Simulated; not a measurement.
# The cost of calculations on Al31CO48

The system is a supercell of composition Al31CO48 with a charge of −1 per cell. A run at the HSE06 level (80 atoms, 1×1×1 k mesh) needed 17 s, on one NVIDIA H100 GPU and 4 threads of an AMD EPYC 7R13 (Zen 3), building on an earlier run. Every run below took under a minute.

Cell: 80 atoms, edges of 10.361 Å, angles of 55.3°, 8.76 Å³ per atom. Single points with forces, computed with an electronic-structure code. Settings: no spin polarisation. Hardware for each run: one NVIDIA H100 GPU and 4 threads of an AMD EPYC 7R13 (Zen 3).
- PBE (plane waves to 420 eV with PAW (an earlier set); 2×2×2 shifted mesh; started from an earlier run; also populations and analysis of states): 12 s; gap 3.13 eV, largest force 0.066 eV/Å
- r²SCAN (plane waves to 500 eV with PAW (an earlier set); 1×1×1 mesh): 6.2 s; gap 3.73 eV, largest force 0.666 eV/Å
- HSE06 (plane waves to 420 eV with PAW (an earlier set); 1×1×1 mesh; started from an earlier run; also populations and analysis of states): 17 s; gap 4.90 eV, largest force 1.353 eV/Å

No ratio to PBE is drawn for r²SCAN or HSE06, since the runs differ in settings.

Each time is the wall time of a single run on a shared host, where other jobs can slow it. Other jobs may have used the GPU too. The times of the program are those of a development build of December 2026. Gaps lie between the cell's highest filled and lowest empty level on the k mesh. The 1×1×1 mesh is coarse, and a denser one would cost more. The results hold for the settings shown, and need not be converged.
